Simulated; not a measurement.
# The cost of calculations on C3H3BBe

C3H3BBe (SMILES [BeH][C]1=C2BC12) has 8 atoms, and is taken here as neutral and with spin multiplicity 1. A run at the r²SCAN-D4/def2-SVP level (80 basis functions) took 2.0 s, on 2 threads of an Intel Xeon at 2.5 GHz (Skylake/Cascade Lake). Every run below took under ten seconds.

Neighbour distances include: C–C 1.36 to 1.82 Å, B–C 1.47 to 1.55 Å, Be–C 1.68 Å, C–H 1.08 Å. Single points, computed with an electronic-structure code. Hardware for each run: 2 threads of an Intel Xeon at 2.5 GHz (Skylake/Cascade Lake).
- r²SCAN-D4 (def2-SVP, 80 functions; no search from other starts): 2.0 s; energy −155.32637 hartree, HOMO–LUMO gap 2.53 eV
- HF (STO-3G, 28 functions): 0.35 s; energy −152.56334 hartree

No ratio is drawn from the two times, since the runs differ in settings.

The r²SCAN-D4/def2-SVP run was launched with `dft run input.yaml --threads 2 --pin off --max-ram 4350MiB --events-out events.jsonl --progress --plain --runs-dir runs`.

Each time is the wall time of a single run on a shared host, where other jobs can slow it. The program was a development build of December 2026, and later builds may differ in speed. Unless noted, its times include a search for a lower state from other starts. Results belong to these settings; their convergence is not shown here.
